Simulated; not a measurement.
The cost of calculations on Si50H54

Si50H54 has 104 atoms, and is taken here with a charge of −1 and with spin multiplicity 2. A run at the PBE0-D4/def2-SVP level (1170 basis functions) took 94 s, on one NVIDIA H100 GPU and 11 threads of an AMD EPYC 7R13 (Zen 3). Every run below took under five minutes.

Neighbour distances: Si–Si 2.34 to 2.37 Å, Si–H 1.51 Å. Single points, run with an electronic-structure code. Settings: def2-SVP (1170 functions); unrestricted; no search from other starts; density fitting. Each run used one NVIDIA H100 GPU and 11 threads of an AMD EPYC 7R13 (Zen 3).

Method   Energy (hartree)  Wall time  Notes
PBE-D4   −14496.39231      32 s       started from an earlier run
PBE0-D4  −14497.84875      94 s

No cost ratio is given, since the runs differ in settings.

The PBE0-D4 run was launched with:
    dft run in.yaml --threads 11 --pin off --events-out ev --progress --plain --max-ram 174080MiB --backend cuda --devices 0, --max-vram 75GiB

Each time is the wall time of a single run on a shared host, where other jobs can slow it. The program was a development build of December 2026, and later builds may differ in speed. Results belong to these settings; their convergence is not shown here.
